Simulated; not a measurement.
# Timings for NaHO: PBE, HSE06 and more

The system is a crystal of composition NaHO. A run at the HSE06 level (6 atoms, 4×4×4 k mesh) took 20 s, on 4 threads of an Intel Xeon Platinum 8259CL (Cascade Lake).

Cell: 6 atoms, space group Cmcm, edges of 5.681, 5.681 and 3.356 Å, angles of 90°, 90° and 145.5°, 10.22 Å³ per atom. Single points with forces and stress, computed with an electronic-structure code. Settings: no spin polarisation.

| Method | Basis | k mesh | Gap (eV) | Pressure (GPa) | Largest force (eV/Å) | Wall time | Hardware | Notes |
| --- | --- | --- | --- | --- | --- | --- | --- | --- |
| PBE | PAW, 420 eV | 8×8×8 | 3.19 | 3.6 | 0.369 | 4.2 s | 2 threads, Arm Neoverse V1 | also bands on a path |
| r²SCAN | PAW, 500 eV | 6×6×6 | 3.79 | 0.6 | 0.058 | 5.4 s | 4 threads, Intel Xeon Platinum 8259CL (Cascade Lake) | also fields on a grid |
| HSE06 | PAW, 420 eV | 4×4×4 | 4.91 | 1.2 | 0.279 | 20 s | 4 threads, Intel Xeon Platinum 8259CL (Cascade Lake) | also fields on a grid |
| PBE0 | PAW, 420 eV | 4×4×4 | 5.65 | 1.1 | 0.279 | 15 s | 4 threads, Intel Xeon 6975P-C (Granite Rapids) | also bands on a path and fields on a grid |

No ratio to PBE is drawn for r²SCAN, HSE06 or PBE0, since the runs differ in hardware and settings.

Starting cell: 6 atoms, space group Cmcm, edges of 5.675, 5.675 and 3.374 Å, angles of 90°, 90° and 145.2°, 10.33 Å³ per atom. Relaxations of cell and atoms, computed with an electronic-structure code. Settings: an 8×8×8 k mesh; no spin polarisation.

| Method | Basis | Relaxed volume (Å³/atom) | Gap (eV) | Wall time | Hardware |
| --- | --- | --- | --- | --- | --- |
| PBE | PAW, 420 eV | 11.35 | 2.84 | 54 s | 2 threads, Arm Neoverse V1 |
| r²SCAN+rVV10 | PAW, 500 eV | 10.22 | 3.71 | 30 s | 4 threads, AMD EPYC 7R43 (Zen 3) |

No cost ratio is given, since the runs differ in hardware and settings.

The HSE06 run was launched with `dft run input.yaml --threads 4 --pin off --max-ram 4608MiB --backend cpu --events-out ev --progress --plain --runs-dir out`.

Each time is the wall time of a single run on a shared host, where other jobs can slow it. The times of the program are those of a development build of December 2026. Gaps are read on the k mesh, which can miss the band edges. Results belong to these settings; their convergence is not shown here.
